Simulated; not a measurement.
# C2HClF: results and run times by method

C2HClF (SMILES C#CF.[Cl-]) has 5 atoms, and is taken here with a charge of −1 and with spin multiplicity 1. A run at the r²SCAN-D4/def2-SVPD level (98 basis functions) finished in 3.6 s, on 1 thread of an AMD EPYC (Zen 3). Every run below took under ten seconds.

Neighbour distances: C–F 1.31 Å, C–C 1.19 Å, C–H 1.07 Å. No bond of normal length joins C2HF and Cl, which come within 2.13 Å. Single points, computed with an electronic-structure code. Hardware for each run: 1 thread of an AMD EPYC (Zen 3).
- r²SCAN-D4 (def2-SVPD, 98 functions; no search from other starts): 3.6 s; energy −636.44668 hartree, HOMO–LUMO gap 4.03 eV
- HF (STO-3G, 25 functions): 0.29 s; energy −627.81000 hartree

No ratio is drawn from the two times, since the runs differ in settings.

The r²SCAN-D4/def2-SVPD run was launched with `dft run input.yaml --threads 1 --pin off --max-ram 2610MiB --events-out events.jsonl --progress --plain --runs-dir runs`.

Times are wall-clock times, each measured once on a host shared with other jobs, which makes it rough. The program was a development build of December 2026, and later builds may differ in speed. Unless noted, its times include a search for a lower state from other starts. Results belong to these settings; their convergence is not shown here.
